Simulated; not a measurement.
# Timings for Ga15AlP16: PBEsol and HSE06

The system is a periodic cell of composition Ga15AlP16. A run at the HSE06 level (96 atoms, 1×1×1 k mesh) needed 66 s, on one NVIDIA GB300 GPU and 8 threads of an Arm Neoverse V2. Every run below took under five minutes.

Cell: 96 atoms, edges of 11.496, 13.289 and 12.643 Å, angles of 90°, 20.12 Å³ per atom. Single point with forces, populations and analysis of states, run with an electronic-structure code. Settings: plane waves to 420 eV with PAW; a 1×1×1 k mesh; no spin polarisation. HSE06 took 66 s on one NVIDIA GB300 GPU and 8 threads of an Arm Neoverse V2. Result: gap 2.25 eV, largest force 0.153 eV/Å.

Starting cell: 96 atoms, space group P1, edges of 11.505, 13.285 and 12.634 Å, angles of 90°, 20.12 Å³ per atom. Relaxation of the atoms and part of the cell, run with an electronic-structure code. Further output: populations. Settings: plane waves to 420 eV with PAW; a 1×1×1 shifted k mesh; no spin polarisation; symmetry off. PBEsol took 10 s on one NVIDIA GB300 GPU and 8 threads of an Arm Neoverse V2. Result: relaxed volume 20.12 Å³/atom, gap 1.63 eV.

The HSE06 run was launched with `dft run in.yaml --threads 8 --pin off --max-ram 118750MiB --runs-dir r --events-out ev --progress --plain --backend cuda --devices 0,`.

Times are wall-clock times, each measured once on a shared host, where other jobs can slow it. Other jobs may have used the GPU too. The program was a development build of December 2026, and later builds may differ in speed. Gaps are read on the k mesh, which can miss the band edges. Results belong to these settings; their convergence is not shown here.
